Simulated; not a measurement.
The cost of calculations on CaPd2Ge2

The system is a crystal of composition CaPd2Ge2. A relaxation of cell and atoms at the r²SCAN level (5 atoms, 9×9×9 k mesh) took 82 s, on 2 threads of an Arm Neoverse V1. Every run below took under five minutes.

Starting cell: 5 atoms, space group I4/mmm, edges of 5.903 Å, angles of 137.2°, 137.2° and 62.2°, 18.78 Å³ per atom. Relaxations of cell and atoms, computed with an electronic-structure code. Settings: no spin polarisation.

Method  Basis        k mesh    Relaxed volume (Å³/atom)  Gap (eV)  Wall time  Hardware                          Notes
PBE     PAW, 420 eV  9×9×9     19.29                     none      53 s       2 threads, Arm Neoverse V1        also fields on a grid
RPBE    PAW, 420 eV  9×9×9     19.89                     none      55 s       2 threads, Arm Neoverse V1        also fields on a grid
r²SCAN  PAW, 500 eV  9×9×9     18.73                     none      82 s       2 threads, Arm Neoverse V1
r²SCAN  PAW, 500 eV  12×12×12  18.76                     none      31 s       4 threads, AMD EPYC 9R45 (Zen 5)

No ratio to PBE is drawn for r²SCAN (9×9×9 mesh) or r²SCAN (12×12×12 mesh), since the runs differ in hardware or settings.

The r²SCAN (9×9×9 mesh) run was launched with:
    dft run input.yaml --threads 2 --pin off --max-ram 5632MiB --backend cpu --events-out ev --progress --plain --runs-dir out

Each time is the wall time of a single run on a shared host, where other jobs can slow it. The program was a development build of December 2026, and later builds may differ in speed. Results belong to these settings; their convergence is not shown here.
